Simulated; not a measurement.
# In32CP31: results and run times by method

The system is a supercell of composition In32CP31. A run at the HSE06 level (64 atoms, 1×1×1 shifted k mesh) finished in 3.0 min, on one NVIDIA H100 GPU and 4 threads of an AMD EPYC 7R13 (Zen 3). Every run below took under five minutes.

Cell: 64 atoms, edges of 11.756 Å, angles of 90°, 25.39 Å³ per atom. Single points with forces, populations and analysis of states, computed with an electronic-structure code. Settings: a 1×1×1 shifted k mesh; spin-polarised; symmetry off. Each run used one NVIDIA H100 GPU and 4 threads of an AMD EPYC 7R13 (Zen 3).
- r²SCAN (plane waves to 500 eV with PAW; also fields on a grid): 35 s; no gap, largest force 0.040 eV/Å, net moment 0.95 μB
- HSE06 (plane waves to 420 eV with PAW): 3.0 min; largest force 0.109 eV/Å

No ratio is drawn from the two times, since the runs differ in settings. At one k point in this cell, the results of HSE06 may be off.

The HSE06 run was launched with `dft run in.yaml --threads 4 --pin off --max-ram 61750MiB --runs-dir r --events-out ev --progress --plain --backend cuda --devices 0, --max-vram 37GiB`.

Times are wall-clock times, each measured once on a shared host, where other jobs can slow it. Other jobs may have used the GPU too. The times of the program are those of a development build of December 2026. With spin, its times can include a search for a lower state. The 1×1×1 mesh is coarse, and a denser one would cost more. Results belong to these settings; their convergence is not shown here.
